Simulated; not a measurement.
# Si7: results and run times by method

Si7 has 7 atoms, and is taken here with a charge of +1 and with spin multiplicity 2. A run at the CCSD(T)/def2-SVP level (126 basis functions) finished in 23 s, on 4 threads of an Arm Neoverse V1, building on an earlier run. Every run below took under a minute.

Neighbour distances: Si–Si 2.28 to 2.53 Å. Single points, computed with an electronic-structure code. Settings: unrestricted; no search from other starts; started from an earlier run. Each run used 4 threads of an Arm Neoverse V1.

| Method | Basis | Energy (hartree) | Correlation energy (hartree) | Wall time | Notes |
| --- | --- | --- | --- | --- | --- |
| PBE-D4 | def2-TZVP (259 functions) | −2025.19221 | – | 10 s | also forces |
| r²SCAN-D4 | def2-TZVP (259 functions) | −2025.98910 | – | 25 s |  |
| B3LYP-D4 | def2-TZVP (259 functions) | −2026.28829 | – | 25 s |  |
| PBE0-D4 | def2-TZVP (259 functions) | −2025.33601 | – | 27 s |  |
| PBE-QIDH | def2-TZVP (259 functions) | −2024.68720 | – | 34 s | 35 frozen orbitals |
| CCSD(T) | def2-SVP (126 functions) | −2022.16880 | −0.71922 | 23 s | 35 frozen orbitals |

No ratio to PBE-D4/def2-TZVP is drawn for the higher levels, since the runs differ in settings.

The CCSD(T)/def2-SVP run was launched with `dft run in.yaml --threads 4 --pin off --events-out ev --progress --plain --max-ram 4787MiB`.

Times are wall-clock times, each measured once on a shared host, where other jobs can slow it. The times of the program are those of a development build of December 2026. Results belong to these settings; their convergence is not shown here.
